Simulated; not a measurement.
# Zr36N47: results and run times by method

The system is a supercell of composition Zr36N47 with a charge of −1 per cell. A run at the HSE06 level (83 atoms, 1×1×1 k mesh) finished in 15 s, on one NVIDIA H100 GPU and 4 threads of an AMD EPYC 7R13 (Zen 3), building on an earlier run.

Cell: 83 atoms, edges of 9.660, 9.799 and 10.770 Å, angles of 90°, 12.28 Å³ per atom. Single points with forces, populations and analysis of states, computed with an electronic-structure code. Settings: plane waves to 420 eV with PAW (an earlier set); no spin polarisation; started from an earlier run. Each one ran with one NVIDIA H100 GPU and 4 threads of an AMD EPYC 7R13 (Zen 3).
- PBEsol (2×2×2 shifted mesh): 6.8 s; gap 0.10 eV, largest force 0.427 eV/Å
- HSE06 (1×1×1 mesh): 15 s; gap 0.64 eV, largest force 0.279 eV/Å

No cost ratio is given, since the runs differ in settings. At one k point in this cell, the results of HSE06 may be off.

Each time is the wall time of a single run on a host shared with other jobs, which makes it rough. Other jobs may have used the GPU too. The times of the program are those of a development build of December 2026. Gaps lie between the cell's highest filled and lowest empty level on the k mesh. The results hold for the settings shown, and need not be converged.
